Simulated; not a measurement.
# How long does MP2 take for Li20H20?

Li20H20 has 40 atoms, and is taken here as neutral and with spin multiplicity 1. A run at the MP2/def2-SVP level (280 basis functions) took 19 s, on 4 threads of an AMD EPYC 7R43 (Zen 3), building on an earlier run. Every run below took under a minute.

Neighbour distances: Li–Li 2.54 to 2.76 Å, Li–H 1.80 to 1.98 Å. Single points, computed with an electronic-structure code. Settings: no search from other starts. Each one ran with 4 threads of an AMD EPYC 7R43 (Zen 3).

| Method | Basis | Energy (hartree) | Correlation energy (hartree) | HOMO–LUMO gap (eV) | Wall time | Notes |
| --- | --- | --- | --- | --- | --- | --- |
| BLYP-D4 | def2-TZVP (400 functions) | −162.87119 | – | 3.49 | 20 s | started from an earlier run |
| PBE-D4 | def2-TZVP (400 functions) | −162.42333 | – | 3.39 | 18 s | started from an earlier run; also forces |
| r²SCAN-D4 | def2-TZVP (400 functions) | −162.82700 | – | 3.99 | 26 s | started from an earlier run |
| HF | 6-31G (220 functions) | −160.98555 | – | 9.62 | 8.0 s |  |
| B3LYP-D4 | 6-31G (220 functions) | −163.13350 | – | 4.84 | 19 s |  |
| CAM-B3LYP-D4 | def2-TZVP (400 functions) | −162.75081 | – | 7.10 | 33 s | started from an earlier run |
| PBE0-D4 | def2-TZVP (400 functions) | −162.54896 | – | 5.06 | 41 s | started from an earlier run; also forces |
| MP2 | def2-SVP (280 functions) | −161.52957 | −0.59544 | – | 19 s | no frozen orbitals; started from an earlier run |

On like hardware and at like settings, B3LYP-D4/6-31G took about 2.4 times as long as HF/6-31G. No ratio to HF/6-31G is drawn for CAM-B3LYP-D4/def2-TZVP, PBE0-D4/def2-TZVP or MP2/def2-SVP, since the runs differ in settings.

The MP2/def2-SVP run was launched with `dft run in.yaml --threads 4 --pin off --events-out ev --progress --plain --max-ram 6963MiB`.

Each time is the wall time of a single run on a host shared with other jobs, which makes it rough. The times of the program are those of a development build of December 2026. The results hold for the settings shown, and need not be converged.
